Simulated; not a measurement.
The cost of calculations on LiWO2

The system is a crystal of composition LiWO2. A run at the r²SCAN level (4 atoms, 21×21×8 k mesh) needed 2.0 min, on 1 thread of an Arm Neoverse V1. Every run below took under five minutes.

Cell: 4 atoms, space group P-3m1, edges of 2.770, 2.770 and 5.585 Å, angles of 90°, 90° and 120°, 9.28 Å³ per atom. Single points with forces, stress, bands on a path, DOS, Bader charges, populations and fields on a grid, run with an electronic-structure code. Settings: a 21×21×8 k mesh; no spin polarisation. Each run used 1 thread of an Arm Neoverse V1.

Method  Basis        Gap (eV)  Pressure (GPa)  Largest force (eV/Å)  Wall time
PBE     PAW, 420 eV  none      0.0             0.003                 75 s
r²SCAN  PAW, 500 eV  none      −6.1            0.204                 2.0 min

No cost ratio is given, since the runs differ in settings.

The r²SCAN run was launched with:
    dft run input.yaml --threads 1 --pin off --max-ram 2048MiB --backend cpu --events-out ev --progress --plain --runs-dir out

Each time is the wall time of a single run on a host shared with other jobs, which makes it rough. The program was a development build of December 2026, and later builds may differ in speed. Results belong to these settings; their convergence is not shown here.
